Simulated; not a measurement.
The cost of calculations on K2IBr

The system is a periodic cell of composition K2IBr. A run at the r²SCAN level (64 atoms, 1×1×1 shifted k mesh) needed 11 s, on one NVIDIA GB300 GPU and 8 threads of an Arm Neoverse V2. Every run below took under a minute.

Cell: 64 atoms, space group P1, edges of 13.588 Å, angles of 90°, 39.20 Å³ per atom. Single point with forces, populations and analysis of states, computed with an electronic-structure code. Settings: plane waves to 500 eV with PAW; a 1×1×1 shifted k mesh; no spin polarisation; symmetry off. r²SCAN took 11 s on one NVIDIA GB300 GPU and 8 threads of an Arm Neoverse V2. Result: gap 5.07 eV, largest force 0.020 eV/Å.

Starting cell: 64 atoms, space group P1, edges of 13.550 Å, angles of 90°, 38.87 Å³ per atom. Relaxation of the atoms and part of the cell, run with an electronic-structure code. Further output: populations. Settings: plane waves to 420 eV with PAW; a 1×1×1 shifted k mesh; no spin polarisation; symmetry off. PBEsol took 11 s on one NVIDIA GB300 GPU and 8 threads of an Arm Neoverse V2. Result: relaxed volume 39.20 Å³/atom, gap 4.33 eV.

The r²SCAN run was launched with:
    dft run in.yaml --threads 8 --pin off --max-ram 118750MiB --runs-dir r --events-out ev --progress --plain --backend cuda --devices 0,

Times are wall-clock times, each measured once on a shared host, where other jobs can slow it. Other jobs may have used the GPU too. The program was a development build of December 2026, and later builds may differ in speed. Gaps are read on the k mesh, which can miss the band edges. The results hold for the settings shown, and need not be converged.
